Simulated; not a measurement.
# CuZn15O15 at 3 levels of theory: results, times and hardware

The system is a supercell of composition CuZn15O15. A run at the HSE06 level (31 atoms, 1×1×1 shifted k mesh) took 3.4 min, on 8 threads of an AMD EPYC 7R43 (Zen 3), building on an earlier run.

Cell: 31 atoms, edges of 6.560, 6.560 and 10.588 Å, angles of 90°, 90° and 120°, 12.73 Å³ per atom. Single points with forces, run with an electronic-structure code. Settings: a 1×1×1 shifted k mesh; spin-polarised; total moment held. Each one ran with 8 threads of an AMD EPYC 7R43 (Zen 3).

| Method | Basis | Gap (eV) | Largest force (eV/Å) | Net moment (μB) | Wall time | Notes |
| --- | --- | --- | --- | --- | --- | --- |
| PBE | PAW (an earlier set), 550 eV | 0.44 | 0.024 | 1.00 | 18 s |  |
| r²SCAN | PAW (an earlier set), 500 eV | 0.75 | 0.202 | 1.00 | 25 s |  |
| HSE06 | PAW (an earlier set), 420 eV | 1.64 | 0.418 | 1.00 | 3.4 min | started from an earlier run; also populations, field gradients and analysis of states |

No ratio to PBE is drawn for r²SCAN or HSE06, since the runs differ in settings. At one k point in this cell, the results of HSE06 may be off.

The HSE06 run was launched with `dft run input.yaml --threads 8 --pin off --max-ram 19783MiB --backend cpu --events-out ev --progress --plain --runs-dir out`.

Times are wall-clock times, each measured once on a shared host, where other jobs can slow it. The program was a development build of December 2026, and later builds may differ in speed. With spin, its times can include a search for a lower state. Gaps lie between the cell's highest filled and lowest empty level on the k mesh. The 1×1×1 mesh is coarse, and a denser one would cost more. Results belong to these settings; their convergence is not shown here.
